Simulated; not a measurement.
# CH4BeSi at 3 levels of theory: results, times and hardware

CH4BeSi (SMILES [CH3][Be][SiH]) has 7 atoms, and is taken here as neutral and with spin multiplicity 3, which need not be its ground state. A run at the CCSD(T)/def2-TZVPP level (148 basis functions) needed 2.0 min, on 1 thread of an Intel Xeon at 2.5 GHz (Skylake/Cascade Lake). Every run below took under five minutes.

Neighbour distances: Be–Si 2.05 Å, Be–C 1.73 Å, Si–H 1.45 Å, C–H 1.09 Å. Single points, computed with an electronic-structure code. Settings: unrestricted. Each one ran with 1 thread of an Intel Xeon at 2.5 GHz (Skylake/Cascade Lake).
- r²SCAN-D4 (def2-SVP, 61 functions; no search from other starts): 3.6 s; energy −344.46032 hartree
- HF (STO-3G, 23 functions): 0.37 s; energy −339.67511 hartree

No ratio is drawn from the two times, since the runs differ in settings.

Another geometry was used too. Neighbour distances: Be–Si 2.12 Å, Be–C 1.68 Å, Si–H 1.51 Å, C–H 1.11 Å. Single point, computed with an electronic-structure code. Settings: def2-TZVPP (148 functions); unrestricted. CCSD(T) (6 frozen orbitals) took 2.0 min on 1 thread of an Intel Xeon at 2.5 GHz (Skylake/Cascade Lake). Result: energy −344.11858 hartree, correlation energy −0.38605 hartree.

The CCSD(T)/def2-TZVPP run was launched with `dft run input.yaml --threads 1 --pin off --max-ram 2610MiB --events-out events.jsonl --progress --plain --runs-dir runs`.

Each time is the wall time of a single run on a host shared with other jobs, which makes it rough. The times of the program are those of a development build of December 2026. Unless noted, its times include a search for a lower state from other starts. Results belong to these settings; their convergence is not shown here.
